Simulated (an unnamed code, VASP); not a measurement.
# What r²SCAN cost for Ti2Ga

The system is a crystal of composition Ti2Ga. A relaxation of cell and atoms at the r²SCAN level (6 atoms, 10×10×10 k mesh) needed 40 s in the unnamed code, on 1 thread of an Intel Xeon 6975P-C (Granite Rapids).

Starting cell: 6 atoms, space group Fd-3m, edges of 5.165 Å, angles of 60°, 16.23 Å³ per atom. Relaxation of cell and atoms, computed with the unnamed code. Settings: plane waves to 500 eV with PAW; a 10×10×10 k mesh; no spin polarisation. r²SCAN took 40 s on 1 thread of an Intel Xeon 6975P-C (Granite Rapids). Result: relaxed volume 16.85 Å³/atom, no gap.

Starting cell: 6 atoms, space group I4_1/amd, edges of 5.279 Å, angles of 112.1°, 112.1° and 104.3°, 18.76 Å³ per atom. Relaxation of cell and atoms, computed with VASP 6.6.1. Settings: plane waves to 500 eV with PAW (Ga_d, Ti_sv); a 4×4×4 k mesh; no spin polarisation; PBE. Result: relaxed volume 16.94 Å³/atom, no gap.

The r²SCAN run was launched with `dft run input.yaml --threads 1 --pin off --max-ram 2560MiB --backend cpu --events-out ev --progress --plain --runs-dir out`.

Times are wall-clock times, each measured once on a host shared with other jobs, which makes it rough. The unnamed code was a development build of December 2026, and later builds may differ in speed. The results hold for the settings shown, and need not be converged.
